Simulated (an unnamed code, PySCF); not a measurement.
# What r²SCAN and CCSD(T) cost for C2HS

C2HS (SMILES C1=C[S+]=1) has 4 atoms, and is taken here with a charge of +1 and with spin multiplicity 1. A run at the CCSD(T)/def2-TZVPP level (118 basis functions) took 24 s in the unnamed code, on 1 thread of an Intel Xeon at 2.5 GHz (Skylake/Cascade Lake).

Neighbour distances: C–S 1.65 to 1.73 Å, C–C 1.39 Å, C–H 1.08 Å. Single points, computed with the unnamed code. Each one ran with 1 thread of an Intel Xeon at 2.5 GHz (Skylake/Cascade Lake).

| Method | Basis | Energy (hartree) | Wall time | Notes |
| --- | --- | --- | --- | --- |
| r²SCAN-D4 | def2-SVP (51 functions) | −474.24214 | 2.8 s | no search from other starts |
| HF | STO-3G (20 functions) | −468.13107 | 0.63 s |  |

No ratio is drawn from the two times, since the runs differ in settings. A busy host probably lengthened the run of r²SCAN-D4/def2-SVP.

Neighbour distances: C–S 1.65 to 1.73 Å, C–C 1.39 Å, C–H 1.08 Å. Single point, run with PySCF 2.14.0 (with in-house routines). Settings: def2-TZVP (105 functions); density fitting; M06-2X. Result: energy −474.50626 hartree, HOMO–LUMO gap 5.36 eV.

Another geometry was used too. Neighbour distances: C–S 1.64 to 1.84 Å, C–C 1.43 Å, C–H 1.09 Å. Single point, run with the unnamed code. Settings: def2-TZVPP (118 functions). CCSD(T) (7 frozen orbitals) took 24 s on 1 thread of an Intel Xeon at 2.5 GHz (Skylake/Cascade Lake). Result: energy −473.91985 hartree, correlation energy −0.48905 hartree.

A busy host probably lengthened the run of CCSD(T).

The CCSD(T)/def2-TZVPP run was launched with `dft run input.yaml --threads 1 --pin off --max-ram 2610MiB --events-out events.jsonl --progress --plain --runs-dir runs`.

Times are wall-clock times, each measured once on a host shared with other jobs, which makes it rough. The times of the unnamed code are those of a development build of December 2026. Unless noted, its times include a search for a lower state from other starts. Results belong to these settings; their convergence is not shown here.
